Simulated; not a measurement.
# How long does CCSD(T) take for CH4BFGe?

CH4BFGe (SMILES [F][GeH]1[BH][CH2]1) has 8 atoms, and is taken here as neutral and with spin multiplicity 1. A run at the CCSD(T)/def2-TZVPP level (197 basis functions) finished in 87 s, on 2 threads of an Arm Neoverse V2. Every run below took under five minutes.

Neighbour distances include: Ge–F 1.74 Å, Ge–C 2.37 Å, B–Ge 1.96 Å, B–C 1.45 Å. Single points, computed with an electronic-structure code. Each run used 2 threads of an Arm Neoverse V2.

| Method | Basis | Energy (hartree) | Correlation energy (hartree) | HOMO–LUMO gap (eV) | Dipole (D) | Wall time | Notes |
| --- | --- | --- | --- | --- | --- | --- | --- |
| LDA | def2-TZVPP (197 functions) | −2237.79270 | – | 3.80 | – | 1.2 s |  |
| revPBE-D4 | def2-TZVPP (197 functions) | −2242.05779 | – | 3.86 | – | 2.0 s |  |
| B97M-V | def2-TZVPP (197 functions) | −2241.84163 | – | 4.14 | – | 9.5 s |  |
| r²SCAN-D4 | def2-TZVPP (197 functions) | −2242.16092 | – | 4.18 | 1.71 | 4.7 s | also forces |
| HSE06-D4 | def2-TZVPP (197 functions) | −2241.80259 | – | 4.83 | – | 3.1 s |  |
| PBE0-D4 | def2-TZVPP (197 functions) | −2241.81055 | – | 5.59 | – | 2.8 s |  |
| r²SCAN0-D4 | def2-TZVPP (197 functions) | −2242.11923 | – | 5.81 | – | 4.7 s |  |
| B2PLYP | def2-TZVPP (197 functions) | −2241.76604 | – | – | – | 5.0 s | 12 frozen orbitals |
| MP2 | def2-QZVPP (380 functions) | −2240.84697 | −1.08118 | – | – | 18 s | 12 frozen orbitals |
| RPA@PBE | def2-TZVPP (197 functions) | −2240.88862 | −1.23572 | – | – | 4.5 s | 12 frozen orbitals |
| CCSD(T) | def2-TZVPP (197 functions) | −2240.54399 | −0.82808 | – | – | 87 s | 12 frozen orbitals |

At the same numerical settings on the same kind of machine, B2PLYP/def2-TZVPP took about 4.2 times as long as LDA/def2-TZVPP, RPA@PBE/def2-TZVPP about 3.7 times and CCSD(T)/def2-TZVPP about 72 times. No ratio to LDA/def2-TZVPP is drawn for r²SCAN-D4/def2-TZVPP or MP2/def2-QZVPP, since the runs differ in settings.

The CCSD(T)/def2-TZVPP run was launched with `dft run in.yaml --threads 2 --pin off --events-out ev --progress --plain --max-ram 4352MiB`.

Each time is the wall time of a single run on a shared host, where other jobs can slow it. The times of the program are those of a development build of December 2026. Unless noted, its times include a search for a lower state from other starts. The results hold for the settings shown, and need not be converged.
